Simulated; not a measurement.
# How long does RPA@PBE take for Ag4H4?

Ag4H4 has 8 atoms, and is taken here with a charge of +1 and with spin multiplicity 2. A run at the RPA@PBE/def2-TZVP level (184 basis functions) took 18 s, on 4 threads of an Intel Xeon at 2.5 GHz, building on an earlier run. Every run below took under a minute.

Neighbour distances: Ag–Ag 2.65 to 2.74 Å, Ag–H 1.72 to 2.06 Å. Single points, computed with an electronic-structure code. Settings: def2-TZVP (184 functions); unrestricted; no search from other starts; core potential; started from an earlier run. Hardware for each run: 4 threads of an Intel Xeon at 2.5 GHz.

| Method | Energy (hartree) | Correlation energy (hartree) | Wall time | Notes |
| --- | --- | --- | --- | --- |
| PBE-D4 | −590.17714 | – | 9.1 s | also forces |
| r²SCAN-D4 | −590.32871 | – | 15 s |  |
| HF | −586.51186 | – | 9.0 s |  |
| PBE0-D4 | −590.09721 | – | 14 s |  |
| r²SCANh-D4 | −590.25915 | – | 21 s |  |
| B2PLYP | −589.51734 | – | 19 s | no frozen orbitals |
| MP2 | −588.51578 | −2.00392 | 12 s | no frozen orbitals |
| RPA@PBE | −589.05499 | −2.64552 | 18 s | no frozen orbitals |

No ratio to PBE-D4 is drawn for the higher levels, since the runs differ in settings.

The RPA@PBE run was launched with `dft run in.yaml --threads 4 --pin off --events-out ev --progress --plain --max-ram 4787MiB`.

Times are wall-clock times, each measured once on a shared host, where other jobs can slow it. The times of the program are those of a development build of December 2026. Results belong to these settings; their convergence is not shown here.
